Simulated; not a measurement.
BSiH6Cl: results and run times by method

BSiH6Cl has 9 atoms, and is taken here as neutral and with spin multiplicity 1. A run at the CCSD(T)/def2-TZVPP level (199 basis functions) took 15 s, on 2 threads of an Intel Xeon 6975P-C (Granite Rapids). Every run below took under a minute.

Neighbour distances: B–Cl 1.81 Å, B–Si 2.23 Å, Si–H 1.47 to 1.61 Å, B–H 1.20 to 1.33 Å. Single points, computed with an electronic-structure code. Each run used 2 threads of an Intel Xeon 6975P-C (Granite Rapids).

Method     Basis                       Energy (hartree)  Correlation energy (hartree)  HOMO–LUMO gap (eV)  Wall time  Notes
LDA        def2-TZVPP (199 functions)  −775.17850        –                             –                   0.75 s
PBE-D4     def2-TZVPP (199 functions)  −777.78242        –                             –                   1.1 s
B97M-V     def2-TZVPP (199 functions)  −777.98884        –                             –                   4.1 s
r²SCAN-D4  def2-TZVPP (199 functions)  −778.09569        –                             –                   1.9 s
HF         STO-3G (29 functions)       −768.00456        –                             –                   0.10 s
B3LYP-D4   def2-TZVPP (199 functions)  −778.23045        –                             –                   1.5 s
PBE0-D4    def2-TZVPP (199 functions)  −777.86152        –                             7.57                1.6 s
ωB97M-V    def2-TZVPP (199 functions)  −778.09119        –                             –                   4.0 s
PBE-QIDH   def2-TZVPP (199 functions)  −777.68526        –                             –                   2.9 s      11 frozen orbitals
MP2        def2-QZVPP (377 functions)  −777.14703        −0.50158                      –                   10 s       11 frozen orbitals
RPA@PBE    def2-TZVPP (199 functions)  −777.43694        −0.85753                      –                   2.5 s      11 frozen orbitals
CCSD(T)    def2-TZVPP (199 functions)  −777.16065        −0.53881                      –                   15 s       11 frozen orbitals

At the same numerical settings on the same kind of machine, PBE-QIDH/def2-TZVPP took about 2.5 times as long as PBE-D4/def2-TZVPP, RPA@PBE/def2-TZVPP about 2.2 times and CCSD(T)/def2-TZVPP about 13 times. No ratio to PBE-D4/def2-TZVPP is drawn for MP2/def2-QZVPP, since the runs differ in settings.

The CCSD(T)/def2-TZVPP run was launched with:
    dft run in.yaml --threads 2 --pin off --events-out ev --progress --plain --max-ram 4352MiB

Each time is the wall time of a single run on a shared host, where other jobs can slow it. The times of the program are those of a development build of December 2026. Unless noted, its times include a search for a lower state from other starts. Results belong to these settings; their convergence is not shown here.
